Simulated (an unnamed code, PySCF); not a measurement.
# How long does CCSD(T) take for CH9HfN3O?

CH9HfN3O (SMILES C[O][Hf]([NH2])([NH2])[NH2]) has 15 atoms, and is taken here as neutral and with spin multiplicity 1. A run at the CCSD(T)/def2-SVP level (147 basis functions) took 41 s in the unnamed code, on 4 threads of an Arm Neoverse V2.

Neighbour distances include: Hf–O 1.93 Å, Hf–N 2.05 Å, C–O 1.38 Å, N–H 1.01 Å. Single points, computed with the unnamed code. Settings: core potential. Hardware for each run: 4 threads of an Arm Neoverse V2.

| Method | Basis | Energy (hartree) | Correlation energy (hartree) | HOMO–LUMO gap (eV) | Dipole (D) | Wall time | Notes |
| --- | --- | --- | --- | --- | --- | --- | --- |
| BLYP-D4 | def2-TZVPP | −331.24409 | – | 4.66 | – | 3.2 s |  |
| revPBE-D4 | def2-TZVPP | −331.31724 | – | 4.79 | – | 3.2 s |  |
| B97M-V | def2-TZVPP | −331.28796 | – | 5.16 | – | 16 s |  |
| r²SCAN-D4 | def2-TZVPP | −331.20444 | – | 5.61 | 0.43 | 7.5 s | also forces |
| HSE06-D4 | def2-TZVPP | −330.98548 | – | 6.09 | – | 5.5 s |  |
| LC-ωPBE | def2-TZVPP | −331.18547 | – | 11.53 | – | 4.3 s |  |
| PBE0-D4 | def2-TZVPP | −331.00190 | – | 6.85 | – | 4.9 s |  |
| PBE-QIDH | def2-TZVPP | −330.87825 | – | – | – | 11 s | 5 frozen orbitals |
| MP2 | def2-TZVPP | −330.50272 | −1.39275 | – | – | 6.0 s | 5 frozen orbitals |
| RPA@PBE | def2-TZVPP | −331.20519 | −2.17755 | – | – | 13 s | 5 frozen orbitals |
| CCSD(T) | def2-SVP (147 functions) | −329.90669 | −1.15642 | – | – | 41 s | 5 frozen orbitals |

At the same numerical settings on the same kind of machine, PBE-QIDH/def2-TZVPP took about 3.5 times as long as BLYP-D4/def2-TZVPP, MP2/def2-TZVPP about 1.9 times and RPA@PBE/def2-TZVPP about 4.1 times. No ratio to BLYP-D4/def2-TZVPP is drawn for r²SCAN-D4/def2-TZVPP or CCSD(T)/def2-SVP, since the runs differ in settings.

Neighbour distances include: Hf–O 1.93 Å, Hf–N 2.05 Å, C–O 1.38 Å, N–H 1.01 Å. Single points, computed with PySCF 2.14.0. Settings: density fitting; core potential. Each run used 8 threads of an Intel Xeon Platinum 8488C (Sapphire Rapids).

| Method | Basis | Energy (hartree) | Correlation energy (hartree) | HOMO–LUMO gap (eV) | Dipole (D) | Notes |
| --- | --- | --- | --- | --- | --- | --- |
| PBE-D4 | def2-TZVPP (337 functions) | −331.02317 | – | 4.77 | 0.42 |  |
| r²SCAN-D4 | def2-TZVPP (337 functions) | −331.20463 | – | 5.61 | 0.43 |  |
| B3LYP-D4 | def2-TZVPP (337 functions) | −331.37840 | – | 6.31 | 0.47 |  |
| PBE-QIDH | def2-TZVPP (337 functions) | −330.87821 | – | – | – | 5 frozen orbitals |
| MP2 | def2-TZVPP (337 functions) | −330.50254 | −1.39263 | – | – | 5 frozen orbitals |
| CCSD(T) | def2-SVP (147 functions) | −329.90678 | −1.15665 | – | – | 5 frozen orbitals |

Another geometry was used too. Neighbour distances include: Hf–O 1.94 Å, Hf–N 2.05 Å, C–O 1.38 Å, N–H 1.02 Å. Single points, computed with the unnamed code. Settings: def2-TZVPP; core potential.

| Method | Energy (hartree) | Dipole (D) | Wall time | Hardware | Notes |
| --- | --- | --- | --- | --- | --- |
| PBE-D4 | −331.02340 | 0.25 | 2.5 s | 8 threads, Intel Xeon Platinum 8375C (Ice Lake) | also forces |
| CCSD(T) | −330.58800 | – | 8.4 s | 1 × NVIDIA H100 + 2 threads, AMD EPYC 7R13 (Zen 3) |  |

No cost ratio is given, since the runs differ in hardware and settings.

The CCSD(T)/def2-SVP (unnamed code) run was launched with `dft run in.yaml --threads 4 --pin off --events-out ev --progress --plain --max-ram 11315MiB`.

Each time is the wall time of a single run on a host shared with other jobs, which makes it rough. Other jobs may have used the GPU too. The unnamed code was a development build of December 2026, and later builds may differ in speed. Unless noted, its times include a search for a lower state from other starts. The results hold for the settings shown, and need not be converged.
